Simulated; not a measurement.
# C2H8BrGaGeOZn at 11 levels of theory: results, times and hardware

C2H8BrGaGeOZn (SMILES [CH3][GeH2][Ga]([CH2]O)[Zn][Br]) has 15 atoms, and is taken here as neutral and with spin multiplicity 1. A run at the CCSD(T)/def2-TZVPP level (413 basis functions) needed 44 s, on one NVIDIA H100 GPU and 5 threads of an AMD EPYC 7R13 (Zen 3).

Neighbour distances include: Zn–Br 2.28 Å, Ga–Ge 2.46 Å, Zn–Ga 2.43 Å, Ge–C 1.97 Å. Single points, run with an electronic-structure code. Hardware for each run: one NVIDIA H100 GPU and 5 threads of an AMD EPYC 7R13 (Zen 3).

| Method | Basis | Energy (hartree) | Correlation energy (hartree) | HOMO–LUMO gap (eV) | Dipole (D) | Wall time | Notes |
| --- | --- | --- | --- | --- | --- | --- | --- |
| LDA | def2-TZVPP (413 functions) | −8497.85894 | – | 2.81 | – | 17 s |  |
| BLYP-D4 | def2-TZVPP (413 functions) | −8511.99875 | – | 2.78 | – | 12 s |  |
| B97M-V | def2-TZVPP (413 functions) | −8510.19838 | – | 3.06 | – | 14 s |  |
| r²SCAN-D4 | def2-TZVPP (413 functions) | −8511.66871 | – | 3.21 | 5.15 | 11 s | also forces |
| HSE06-D4 | def2-TZVPP (413 functions) | −8510.56711 | – | 3.73 | – | 9.6 s |  |
| PBE0-D4 | def2-TZVPP (413 functions) | −8510.57321 | – | 4.48 | – | 11 s |  |
| ωB97X-V | def2-TZVPP (413 functions) | −8510.97951 | – | 8.39 | – | 16 s |  |
| B2PLYP | def2-TZVPP (413 functions) | −8510.27523 | – | – | – | 16 s | 39 frozen orbitals |
| MP2 | def2-QZVPP (778 functions) | −8507.16761 | −2.75809 | – | – | 19 s | 39 frozen orbitals |
| RPA@PBE | def2-TZVPP (413 functions) | −8506.83068 | −2.74031 | – | – | 15 s | 39 frozen orbitals |
| CCSD(T) | def2-TZVPP (413 functions) | −8506.13521 | −1.90507 | – | – | 44 s | 39 frozen orbitals |

No ratio to LDA/def2-TZVPP is drawn for the higher levels, because of different settings or a GPU on a shared host. A busy host probably lengthened several of these runs.

The CCSD(T)/def2-TZVPP run was launched with `dft run in.yaml --threads 5 --pin off --events-out ev --progress --plain --max-ram 66560MiB --backend cuda --devices 0, --max-vram 37GiB`.

Each time is the wall time of a single run on a shared host, where other jobs can slow it. Other jobs may have used the GPU too. The program was a development build of December 2026, and later builds may differ in speed. Unless noted, its times include a search for a lower state from other starts. The results hold for the settings shown, and need not be converged.
